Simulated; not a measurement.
# Timings for CH3AgGa: HF and r²SCAN

CH3AgGa (SMILES [GaH+][CH2][Ag]) has 6 atoms, and is taken here with a charge of +1 and with spin multiplicity 1. A run at the r²SCAN-D4/def2-SVP level (92 basis functions) needed 3.9 s, on 1 thread of an Arm Neoverse V1. Every run below took under ten seconds.

Neighbour distances: Ag–C 2.22 Å, Ga–C 2.04 Å, Ga–H 1.61 Å, C–H 1.10 Å. Single points, computed with an electronic-structure code. Hardware for each run: 1 thread of an Arm Neoverse V1.

| Method | Basis | Energy (hartree) | Wall time | Notes |
| --- | --- | --- | --- | --- |
| r²SCAN-D4 | def2-SVP (92 functions) | −2111.16381 | 3.9 s | no search from other starts; core potential |
| HF | STO-3G (53 functions) | −7086.32893 | 1.4 s |  |

No cost ratio is given, since the runs differ in settings.

The r²SCAN-D4/def2-SVP run was launched with `dft run input.yaml --threads 1 --pin off --max-ram 2610MiB --events-out events.jsonl --progress --plain --runs-dir runs`.

Times are wall-clock times, each measured once on a host shared with other jobs, which makes it rough. The times of the program are those of a development build of December 2026. Unless noted, its times include a search for a lower state from other starts. Results belong to these settings; their convergence is not shown here.
